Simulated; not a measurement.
What PBE and CCSD(T) cost for MgAlH2

MgAlH2 has 4 atoms, and is taken here with a charge of +1 and with spin multiplicity 3, which need not be its ground state. A run at the CCSD(T)/def2-QZVPP level (193 basis functions) needed 15 s, on 4 threads of an Arm Neoverse V2. Every run below took under a minute.

Neighbour distances: Mg–Al 2.69 Å, Al–H 1.59 to 1.68 Å, Mg–H 1.89 Å. Single points, computed with an electronic-structure code.

Method          Basis                       Energy (hartree)  Correlation energy (hartree)  Wall time  Hardware                                            Notes
PBE             6-31G (30 functions)        −443.04968        –                             1.0 s      1 thread, AMD EPYC 9R45 (Zen 5)                     unrestricted
revPBE          6-31G (30 functions)        −443.22401        –                             1.1 s      1 thread, AMD EPYC 9R45 (Zen 5)                     unrestricted
r²SCAN          6-31G (30 functions)        −443.26198        –                             2.4 s      1 thread, AMD EPYC 9R45 (Zen 5)                     unrestricted; also forces
HF              6-31G (30 functions)        −442.34338        –                             0.18 s     1 thread, AMD EPYC 9R45 (Zen 5)                     unrestricted
B3LYP           6-31G (30 functions)        −443.35970        –                             0.72 s     1 thread, AMD EPYC 9R45 (Zen 5)                     unrestricted
PBE0            6-31G (30 functions)        −443.09455        –                             0.84 s     1 thread, AMD EPYC 9R45 (Zen 5)                     unrestricted; also forces
ωB97M-V         6-31G (30 functions)        −443.27514        –                             3.3 s      1 thread, AMD EPYC 9R45 (Zen 5)                     unrestricted; also forces
B2PLYP          6-31G (30 functions)        −443.06675        –                             0.75 s     1 thread, AMD EPYC 9R45 (Zen 5)                     10 frozen orbitals; unrestricted
RPA@PBE         6-31G (30 functions)        −442.43884        −0.10948                      2.0 s      1 thread, AMD EPYC 9R45 (Zen 5)                     10 frozen orbitals; unrestricted
SC-NEVPT2(6,7)  6-31G (30 functions)        −442.38808        –                             3.6 s      1 thread, AMD EPYC 9R45 (Zen 5)                     frozen core; restricted open-shell
CCSD(T)         6-31G (30 functions)        −442.39466        −0.05128                      0.57 s     1 thread, AMD EPYC 9R45 (Zen 5)                     10 frozen orbitals; unrestricted; also forces
CCSD(T)         def2-TZVPP (102 functions)  −442.50306        −0.09581                      8.5 s      1 × NVIDIA H100 + 2 threads, AMD EPYC 7R13 (Zen 3)  10 frozen orbitals; unrestricted
CCSD(T)         def2-QZVPP (193 functions)  −442.52331        −0.10003                      15 s       4 threads, Arm Neoverse V2                          10 frozen orbitals; unrestricted
CCSDT(Q)        6-31G (30 functions)        −442.39515        −0.05176                      1.2 s      1 thread, AMD EPYC 9R45 (Zen 5)                     10 frozen orbitals; unrestricted
CCSDTQ          6-31G (30 functions)        −442.39515        −0.05177                      6.5 s      1 thread, AMD EPYC 9R45 (Zen 5)                     10 frozen orbitals; unrestricted
full CI         6-31G (30 functions)        −442.39512        –                             1.5 s      1 thread, AMD EPYC 9R45 (Zen 5)                     10 frozen orbitals; restricted open-shell

No ratio to PBE/6-31G is drawn for the higher levels, because of different hardware or settings or searches for a lower state. CCSDTQ/6-31G lies 0.49 millihartree below CCSD(T)/6-31G.

The CCSD(T)/def2-QZVPP run was launched with:
    dft run in.yaml --threads 4 --pin off --events-out ev --progress --plain --max-ram 9574MiB

Each time is the wall time of a single run on a host shared with other jobs, which makes it rough. Other jobs may have used the GPU too. The program was a development build of December 2026, and later builds may differ in speed. Unless noted, its times include a search for a lower state from other starts. Results belong to these settings; their convergence is not shown here.
